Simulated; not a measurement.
# What PBEsol and r²SCAN cost for CuPO4

The system is a crystal of composition CuPO4. A relaxation of cell and atoms at the r²SCAN+rVV10 level (6 atoms, 8×8×8 k mesh) finished in 74 s, on 2 threads of an Arm Neoverse V1. Every run below took under ten minutes.

Starting cell: 6 atoms, space group R-3m, edges of 5.018 Å, angles of 42.7°, 8.76 Å³ per atom. Relaxation of cell and atoms, run with an electronic-structure code. Settings: plane waves to 500 eV with PAW; an 8×8×8 k mesh; no spin polarisation. r²SCAN+rVV10 took 74 s on 2 threads of an Arm Neoverse V1. Result: relaxed volume 8.77 Å³/atom, no gap.

Starting cell: 6 atoms, space group P1, edges of 4.981, 4.991 and 4.987 Å, angles of 42.4°, 42.1° and 43°, 8.54 Å³ per atom. Relaxation of cell and atoms, run with an electronic-structure code. Settings: plane waves to 420 eV with PAW; a 6×6×6 k mesh; no spin polarisation. PBEsol took 7.5 min on 2 threads of an Arm Neoverse V1. Result: relaxed volume 12.05 Å³/atom, gap 0.25 eV.

The r²SCAN+rVV10 run was launched with `dft run input.yaml --threads 2 --pin off --max-ram 2211MiB --backend cpu --events-out ev --progress --plain --runs-dir out`.

Times are wall-clock times, each measured once on a shared host, where other jobs can slow it. The program was a development build of December 2026, and later builds may differ in speed. Gaps are read on the k mesh, which can miss the band edges. Results belong to these settings; their convergence is not shown here.
